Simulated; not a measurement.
# CuH2S2: results and run times by method

CuH2S2 has 5 atoms, and is taken here as neutral and with spin multiplicity 2. A run at the CCSD(T)/def2-TZVPD level (158 basis functions) finished in 1.8 min, on 4 threads of an Arm Neoverse V1, building on an earlier run.

Neighbour distances: Cu–S 2.12 Å, S–H 1.35 Å. Single points, computed with an electronic-structure code. Settings: unrestricted; no search from other starts; started from an earlier run. Each one ran with 4 threads of an Arm Neoverse V1.

| Method | Basis | Energy (hartree) | Correlation energy (hartree) | Wall time | Notes |
| --- | --- | --- | --- | --- | --- |
| PBE-D4 | def2-TZVP (131 functions) | −2437.61165 | – | 2.2 s | also forces |
| B97M-V | def2-TZVP (131 functions) | −2437.64342 | – | 8.0 s |  |
| r²SCAN-D4 | def2-TZVP (131 functions) | −2438.12620 | – | 5.5 s |  |
| B3LYP-D4 | def2-TZVP (131 functions) | −2438.27408 | – | 3.1 s |  |
| HSE06-D4 | def2-TZVP (131 functions) | −2437.64007 | – | 3.1 s |  |
| PBE0-D4 | def2-TZVP (131 functions) | −2437.65752 | – | 3.3 s |  |
| PBE-QIDH | def2-TZVP (131 functions) | −2437.16096 | – | 11 s | 19 frozen orbitals |
| MP2 | def2-TZVP (131 functions) | −2435.92968 | −0.68597 | 5.5 s | 19 frozen orbitals |
| RPA@PBE | def2-TZVP (131 functions) | −2436.28493 | −1.17098 | 3.1 s | 19 frozen orbitals |
| CCSD(T) | def2-TZVPD (158 functions) | −2435.98875 | −0.74199 | 1.8 min | 19 frozen orbitals |

No ratio to PBE-D4/def2-TZVP is drawn for the higher levels, since the runs differ in settings.

The CCSD(T)/def2-TZVPD run was launched with `dft run in.yaml --threads 4 --pin off --events-out ev --progress --plain --max-ram 3916MiB`.

Each time is the wall time of a single run on a shared host, where other jobs can slow it. The times of the program are those of a development build of December 2026. Results belong to these settings; their convergence is not shown here.
